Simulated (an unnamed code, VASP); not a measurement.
# Timings for Si63O: HSE06 and more

The system is a supercell of composition Si63O with a charge of −2 per cell. A run at the HSE06 level (64 atoms, 1×1×1 shifted k mesh) finished in 4.5 min in the unnamed code, on 7 threads of an Arm Neoverse V2.

Cell: 64 atoms, edges of 10.866 Å, angles of 90°, 20.04 Å³ per atom. Single points with forces, populations and analysis of states, run with the unnamed code. Settings: a 1×1×1 shifted k mesh; no spin polarisation; symmetry off. Each run used 7 threads of an Arm Neoverse V2.

| Method | Basis | Gap (eV) | Largest force (eV/Å) | Wall time |
| --- | --- | --- | --- | --- |
| r²SCAN | PAW, 500 eV | 0.65 | 0.288 | 47 s |
| HSE06 | PAW, 420 eV | 0.93 | 0.331 | 4.5 min |

No cost ratio is given, since the runs differ in settings.

The cell is the same as above. Single point with forces and stress, run with VASP 6.6.1. Settings: plane waves to 520 eV with PAW (O, Si); a 1×1×1 shifted k mesh; no spin polarisation; symmetry off. PBEsol result: largest force 0.218 eV/Å.

The HSE06 run was launched with `dft run in.yaml --threads 7 --pin off --max-ram 13300MiB --runs-dir r --events-out ev --progress --plain`.

Each time is the wall time of a single run on a shared host, where other jobs can slow it. The times of the unnamed code are those of a development build of December 2026. Gaps lie between the cell's highest filled and lowest empty level on the k mesh. Results belong to these settings; their convergence is not shown here.
